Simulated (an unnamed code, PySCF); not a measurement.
# How long does CCSD(T) take for C2H8O3Si?

C2H8O3Si (SMILES CC[Si](O)(O)O) has 14 atoms, and is taken here as neutral and with spin multiplicity 1. A run at the CCSD(T)/def2-TZVPP level (309 basis functions) took 26 min in the unnamed code, on 4 threads of an Arm Neoverse V1.

Neighbour distances include: Si–O 1.64 to 1.65 Å, Si–C 1.85 Å, C–C 1.53 Å, O–H 0.96 Å. Single points, computed with the unnamed code. Each run used 4 threads of an Arm Neoverse V1.

| Method | Basis | Energy (hartree) | Correlation energy (hartree) | HOMO–LUMO gap (eV) | Dipole (D) | Wall time | Notes |
| --- | --- | --- | --- | --- | --- | --- | --- |
| BLYP-D4 | def2-TZVPP (309 functions) | −596.44774 | – | 6.42 | – | 3.7 s |  |
| revPBE-D4 | def2-TZVPP (309 functions) | −596.37749 | – | 6.57 | – | 3.4 s |  |
| B97M-V | def2-TZVPP (309 functions) | −596.37707 | – | 7.17 | – | 15 s |  |
| r²SCAN-D4 | def2-TZVPP (309 functions) | −596.33698 | – | 7.55 | 1.33 | 8.5 s | also forces |
| HSE06-D4 | def2-TZVPP (309 functions) | −596.04225 | – | 8.06 | – | 6.0 s |  |
| LC-ωPBE | def2-TZVPP (309 functions) | −596.25244 | – | 13.70 | – | 4.4 s |  |
| PBE0-D4 | def2-TZVPP (309 functions) | −596.06452 | – | 8.84 | – | 5.5 s |  |
| PBE-QIDH | def2-TZVPP (309 functions) | −595.93890 | – | – | – | 11 s | 10 frozen orbitals |
| MP2 | def2-SVPD (197 functions) | −594.77516 | −0.99221 | – | – | 3.1 s | 10 frozen orbitals; density fitting; also forces |
| RPA@PBE | def2-TZVPP (309 functions) | −596.06661 | −1.88470 | – | – | 11 s | 10 frozen orbitals |
| CCSD(T) | def2-TZVPP (309 functions) | −595.52079 | −1.27154 | – | – | 26 min | 10 frozen orbitals |

At the same numerical settings on the same kind of machine, PBE-QIDH/def2-TZVPP took about 2.8 times as long as BLYP-D4/def2-TZVPP, RPA@PBE/def2-TZVPP about 2.8 times and CCSD(T)/def2-TZVPP about 420 times. No ratio to BLYP-D4/def2-TZVPP is drawn for r²SCAN-D4/def2-TZVPP or MP2/def2-SVPD, since the runs differ in settings.

Neighbour distances include: Si–O 1.64 to 1.65 Å, Si–C 1.85 Å, C–C 1.53 Å, O–H 0.96 Å. Single points, computed with PySCF 2.14.0. Settings: density fitting. Each one ran with 2 threads of an Intel Xeon Platinum 8488C (Sapphire Rapids).

| Method | Basis | Energy (hartree) | Correlation energy (hartree) | HOMO–LUMO gap (eV) | Dipole (D) | Notes |
| --- | --- | --- | --- | --- | --- | --- |
| PBE-D4 | def2-TZVPP (309 functions) | −596.01985 | – | 6.54 | 1.35 |  |
| r²SCAN-D4 | def2-TZVPP (309 functions) | −596.33714 | – | 7.54 | 1.39 |  |
| B3LYP-D4 | def2-TZVPP (309 functions) | −596.56114 | – | 8.25 | 1.40 |  |
| B2PLYP | def2-TZVPP (309 functions) | −596.18041 | – | – | – | 10 frozen orbitals |
| MP2 | def2-TZVPP (309 functions) | −595.44077 | −1.19173 | – | – | 10 frozen orbitals |
| CCSD(T) | def2-SVP (128 functions) | −594.76341 | −1.01132 | – | – | 10 frozen orbitals |

The CCSD(T)/def2-TZVPP run was launched with `dft run in.yaml --threads 4 --pin off --events-out ev --progress --plain --max-ram 11315MiB`.

Times are wall-clock times, each measured once on a shared host, where other jobs can slow it. The unnamed code was a development build of December 2026, and later builds may differ in speed. Unless noted, its times include a search for a lower state from other starts. The results hold for the settings shown, and need not be converged.
